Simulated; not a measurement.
# The cost of calculations on Os

The system is a periodic cell of composition Os. A run at the HSE06 level (1 atom, 1×1×1 k mesh) took 25 s, on 4 threads of an Arm Neoverse V1.

Cell: 1 atom, edges of 14.000, 14.400 and 14.800 Å, angles of 90°. Single points, computed with an electronic-structure code. Settings: a 1×1×1 k mesh; spin-polarised; symmetry off. Hardware for each run: 4 threads of an Arm Neoverse V1.
- BLYP (plane waves to 420 eV with PAW (another set)): 57 s; no gap, net moment 4.00 μB
- RPBE (plane waves to 420 eV with PAW (another set)): 27 s; gap 0.26 eV, net moment 4.00 μB
- r²SCAN (plane waves to 500 eV with PAW (another set)): 15 min; gap 1.22 eV, net moment 4.00 μB
- HSE06 (plane waves to 420 eV with PAW (another set); also fields on a grid): 25 s; gap 1.93 eV, net moment 4.00 μB
- PBE0 (plane waves to 420 eV with PAW (another set)): 25 s; gap 2.73 eV, net moment 4.00 μB

No ratio to BLYP is drawn for r²SCAN, HSE06 or PBE0, because of different settings or searches for a lower state. HSE06 gives a gap of 1.93 eV where BLYP gives none.

The HSE06 run was launched with `dft run input.yaml --threads 4 --pin off --max-ram 10240MiB --backend cpu --events-out ev --progress --plain --runs-dir out`.

Each time is the wall time of a single run on a host shared with other jobs, which makes it rough. The times of the program are those of a development build of December 2026. With spin, its times can include a search for a lower state. Gaps lie between the cell's highest filled and lowest empty level on the k mesh. Results belong to these settings; their convergence is not shown here.
